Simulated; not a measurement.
# BSiNH7F: results and run times by method

BSiNH7F has 11 atoms, and is taken here as neutral and with spin multiplicity 1. A geometry optimisation at the B3LYP-D4/def2-SVP level (95 basis functions) needed 32 s, on 2 threads of an Intel Xeon 6975P-C (Granite Rapids). Every run below took under five minutes.

Neighbour distances at the start include: Si–N 1.75 Å, B–F 1.33 Å, B–N 1.48 Å, Si–H 1.49 Å. No bond of normal length joins BSiNH5F and H2, which come within 2.19 Å. Geometry optimisation, run with an electronic-structure code. Settings: def2-SVP (95 functions). B3LYP-D4 took 32 s on 2 threads of an Intel Xeon 6975P-C (Granite Rapids). Result: energy −473.04067 hartree, dipole 1.72 D.

Neighbour distances at the start include: Si–N 1.75 Å, B–F 1.33 Å, B–N 1.48 Å, Si–H 1.49 Å. No bond of normal length joins BSiNH5F and H2, which come within 2.18 Å. Geometry optimisation, run with an electronic-structure code. Settings: 6-31G* (78 functions). PBE0 took 78 s on 1 thread of an Arm Neoverse V1. Result: energy −472.87474 hartree, dipole 1.61 D.

The B3LYP-D4/def2-SVP run was launched with `dft run input.yaml --threads 2 --pin off --max-ram 3072MiB --backend cpu --events-out ev --progress --plain --runs-dir out`.

Times are wall-clock times, each measured once on a shared host, where other jobs can slow it. The times of the program are those of a development build of December 2026. Unless noted, its times include a search for a lower state from other starts. Results belong to these settings; their convergence is not shown here.
